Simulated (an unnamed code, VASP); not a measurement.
# The cost of calculations on IrNi

The system is a crystal of composition IrNi. A run at the r²SCAN level (2 atoms, 11×11×11 k mesh) took 37 s in VASP, with 1 MPI rank on an Intel Xeon Platinum 8488C (Sapphire Rapids).

Starting cell: 2 atoms, space group Pm-3m, edges of 2.947 Å, angles of 90°, 12.80 Å³ per atom. Relaxation of cell and atoms, run with the unnamed code. Further output: fields on a grid. Settings: plane waves to 420 eV with PAW; an 18×18×18 k mesh; no spin polarisation; PBE. Result: relaxed volume 12.68 Å³/atom, no gap.

Another cell: 2 atoms, space group Pm-3m, edges of 2.927 Å, angles of 90°, 12.54 Å³ per atom. Single point, run with VASP 6.6.1. Settings: plane waves to 520 eV with PAW (Ir, Ni); an 11×11×11 k mesh; no spin polarisation. r²SCAN took 37 s with 1 MPI rank on an Intel Xeon Platinum 8488C (Sapphire Rapids). Result: no gap, pressure −3.7 GPa.

The time of r²SCAN includes a first step with PBE, which took 10 s. A busy host probably lengthened the run of r²SCAN.

Each step of the r²SCAN run was launched with `mpirun -np 1 vasp_std > vasp.out`.

Each time is the wall time of a single run on a host shared with other jobs, which makes it rough. Results belong to these settings; their convergence is not shown here.
